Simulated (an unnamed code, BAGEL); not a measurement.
C2H6OSi: results and run times by method

C2H6OSi (SMILES C=C[SiH2]O) has 10 atoms, and is taken here as neutral and with spin multiplicity 3, which need not be its ground state. A run at the r²SCAN-D4/def2-SVP level (90 basis functions) finished in 2.4 s in the unnamed code, on 2 threads of an Arm Neoverse V2. Every run below took under ten seconds.

Neighbour distances include: Si–O 1.63 Å, Si–C 1.89 Å, C–C 1.32 Å, Si–H 1.46 to 1.47 Å. Single point, computed with the unnamed code. Settings: def2-SVP (90 functions); unrestricted; no search from other starts. r²SCAN-D4 took 2.4 s on 2 threads of an Arm Neoverse V2. Result: energy −444.06874 hartree.

Another geometry was used too. Neighbour distances include: Si–O 1.65 Å, Si–C 1.86 Å, C–C 1.33 Å, Si–H 1.48 to 1.49 Å. Single point, run with BAGEL 1.2.2. Settings: def2-SVP (90 functions); restricted open-shell; density fitting with qzvpp-jkfit. HF took 3.0 s on 1 thread of an Arm Neoverse V1. Result: energy −442.70484 hartree, dipole 1.82 D.

The r²SCAN-D4 run was launched with:
    dft run input.yaml --threads 2 --pin off --max-ram 4350MiB --events-out events.jsonl --progress --plain --runs-dir runs

Each time is the wall time of a single run on a host shared with other jobs, which makes it rough. The unnamed code was a development build of December 2026, and later builds may differ in speed. The results hold for the settings shown, and need not be converged.
